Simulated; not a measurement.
# C5H9NS2 at 3 levels of theory: results, times and hardware

C5H9NS2 (SMILES C=C(S)CCC(N)=S) has 17 atoms, and is taken here as neutral and with spin multiplicity 1. A run at the CCSD(T)/def2-SVP level (165 basis functions) finished in 2.6 min, on 2 threads of an Arm Neoverse V1.

Neighbour distances include: C–S 1.65 to 1.78 Å, C–N 1.34 Å, C–C 1.34 to 1.53 Å, S–H 1.35 Å. Single points, run with an electronic-structure code. Hardware for each run: 2 threads of an Arm Neoverse V1.
- MP2 (def2-TZVPP, 396 functions; 16 frozen orbitals): 45 s; energy −1045.57674 hartree, correlation energy −1.38767 hartree
- CCSD(T) (def2-SVP, 165 functions; 16 frozen orbitals): 2.6 min; energy −1044.87059 hartree, correlation energy −1.23420 hartree

No ratio is drawn from the two times, since the runs differ in settings.

Another geometry was used too. Neighbour distances include: C–S 1.64 to 1.78 Å, C–N 1.34 Å, C–C 1.33 to 1.54 Å, S–H 1.33 Å. Single point, run with an electronic-structure code. Settings: def2-SVP (165 functions); no search from other starts. r²SCAN-D4 took 6.0 s on 2 threads of an Arm Neoverse V1. Result: energy −1046.43980 hartree, HOMO–LUMO gap 3.50 eV.

The CCSD(T)/def2-SVP run was launched with `dft run input.yaml --threads 2 --pin off --max-ram 5220MiB --events-out events.jsonl --progress --plain --runs-dir runs`.

Each time is the wall time of a single run on a host shared with other jobs, which makes it rough. The program was a development build of December 2026, and later builds may differ in speed. Unless noted, its times include a search for a lower state from other starts. Results belong to these settings; their convergence is not shown here.
